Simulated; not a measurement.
# CH7BO at 3 levels of theory: results, times and hardware

CH7BO (SMILES [BH3-]C[OH2+]) has 10 atoms, and is taken here as neutral and with spin multiplicity 1. A run at the CCSD(T)/def2-TZVP level (135 basis functions) finished in 15 s, on 2 threads of an Arm Neoverse V1. Every run below took under a minute.

Neighbour distances include: C–O 1.52 Å, B–C 1.64 Å, O–H 0.99 Å, C–H 1.09 Å. Single points, run with an electronic-structure code. Hardware for each run: 2 threads of an Arm Neoverse V1.

| Method | Basis | Energy (hartree) | HOMO–LUMO gap (eV) | Wall time | Notes |
| --- | --- | --- | --- | --- | --- |
| r²SCAN-D4 | def2-SVP (77 functions) | −142.10033 | 6.35 | 1.2 s | no search from other starts |
| HF | STO-3G (22 functions) | −139.58376 | – | 0.10 s |  |

No cost ratio is given, since the runs differ in settings.

Another geometry was used too. Neighbour distances include: C–O 1.54 Å, B–C 1.62 Å, O–H 0.97 to 1.06 Å, C–H 1.10 Å. Single point, computed with an electronic-structure code. Settings: def2-TZVP (135 functions). CCSD(T) (3 frozen orbitals) took 15 s on 2 threads of an Arm Neoverse V1. Result: energy −142.04696 hartree, correlation energy −0.61572 hartree.

The CCSD(T)/def2-TZVP run was launched with `dft run input.yaml --threads 2 --pin off --max-ram 5220MiB --events-out events.jsonl --progress --plain --runs-dir runs`.

Each time is the wall time of a single run on a shared host, where other jobs can slow it. The program was a development build of December 2026, and later builds may differ in speed. Unless noted, its times include a search for a lower state from other starts. Results belong to these settings; their convergence is not shown here.
